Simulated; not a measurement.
C3H9AlOS: results and run times by method

C3H9AlOS (SMILES CO[CH2][Al]([CH3])[SH]) has 15 atoms, and is taken here as neutral and with spin multiplicity 1. A run at the CCSD(T)/def2-SVP level (137 basis functions) needed 46 s, on 2 threads of an Intel Xeon at 2.5 GHz (Skylake/Cascade Lake). Every run below took under a minute.

Neighbour distances include: Al–S 2.20 Å, Al–C 1.95 to 1.99 Å, C–O 1.39 to 1.43 Å, S–H 1.35 Å. Single points, computed with an electronic-structure code. Hardware for each run: 2 threads of an Intel Xeon at 2.5 GHz (Skylake/Cascade Lake).

Method   Basis                       Energy (hartree)  Correlation energy (hartree)  Wall time  Notes
MP2      def2-TZVPP (334 functions)  −834.30115        −1.02068                      33 s       14 frozen orbitals
CCSD(T)  def2-SVP (137 functions)    −833.74006        −0.90429                      46 s       14 frozen orbitals

No ratio is drawn from the two times, since the runs differ in settings.

Another geometry was used too. Neighbour distances include: Al–S 2.21 Å, Al–C 1.98 to 2.01 Å, C–O 1.38 to 1.44 Å, S–H 1.33 Å. Single point, run with an electronic-structure code. Settings: def2-SVP (137 functions); no search from other starts. r²SCAN-D4 took 5.7 s on 2 threads of an Intel Xeon at 2.5 GHz (Skylake/Cascade Lake). Result: energy −835.09138 hartree, HOMO–LUMO gap 4.63 eV.

The CCSD(T)/def2-SVP run was launched with:
    dft run input.yaml --threads 2 --pin off --max-ram 5220MiB --events-out events.jsonl --progress --plain --runs-dir runs

Times are wall-clock times, each measured once on a shared host, where other jobs can slow it. The program was a development build of December 2026, and later builds may differ in speed. Unless noted, its times include a search for a lower state from other starts. The results hold for the settings shown, and need not be converged.
